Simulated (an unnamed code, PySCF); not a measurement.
# How long does CCSD(T) take for CHCl?

CHCl has 3 atoms, and is taken here with a charge of −1 and with spin multiplicity 2. A run at the CCSD(T)/def2-TZVPPD level (105 basis functions) took 2.4 min in PySCF, on 1 thread of an Arm Neoverse V2.

Neighbour distances: C–Cl 1.63 Å, C–H 1.07 Å. Single points, run with the unnamed code. Settings: STO-3G (15 functions); unrestricted. Each run used 1 thread of an Arm Neoverse V1.

| Method | Energy (hartree) | Correlation energy (hartree) | Notes |
| --- | --- | --- | --- |
| BLYP | −492.98074 | – |  |
| PBE | −492.80180 | – |  |
| r²SCAN | −493.04083 | – |  |
| HF | −492.21397 | – |  |
| HSE06 | −492.88097 | – |  |
| PBE0 | −492.89127 | – |  |
| ωB97M-V | −493.10415 | – |  |
| B2PLYP | −492.82990 | – | 6 frozen orbitals |
| MP2 | −492.23988 | −0.02591 | 6 frozen orbitals |
| RPA@PBE | −492.28766 | −0.07818 | 6 frozen orbitals |
| CCSD(T) | −492.25217 | −0.03820 | 6 frozen orbitals |
| CCSDT | −492.25226 | −0.03829 | 6 frozen orbitals |
| CCSDT(Q) | −492.25226 | −0.03829 | 6 frozen orbitals |
| CCSDTQ | −492.25226 | −0.03829 | 6 frozen orbitals |
| full CI | −492.25225 | – | 6 frozen orbitals |

No ratio to PBE is drawn for the higher levels, because of different settings or searches for a lower state.

The geometry is the same as above. Single points, run with PySCF 2.14.0. Settings: def2-TZVPPD (105 functions); unrestricted. Each run used 1 thread of an Arm Neoverse V2.

| Method | Energy (hartree) | Correlation energy (hartree) | Wall time | Notes |
| --- | --- | --- | --- | --- |
| PBE | −498.57309 | – | 16 s |  |
| r²SCAN | −498.75760 | – | 44 s |  |
| B3LYP | −498.83077 | – | 19 s |  |
| B2PLYP | −498.64352 | – | 19 s | 6 frozen orbitals |
| CCSD(T) | −498.23146 | −0.39295 | 2.4 min | 6 frozen orbitals |

At the same numerical settings on the same kind of machine, B3LYP took about 1.1 times as long as PBE, B2PLYP about 1.2 times and CCSD(T) about 8.9 times. The highest filled level lies above zero in at least one run, where the extra charge is then held only by the finite basis.

The CCSD(T)/def2-TZVPPD run was launched with `OMP_NUM_THREADS=1 python input.py`.

Times are wall-clock times, each measured once on a host shared with other jobs, which makes it rough. The results hold for the settings shown, and need not be converged.
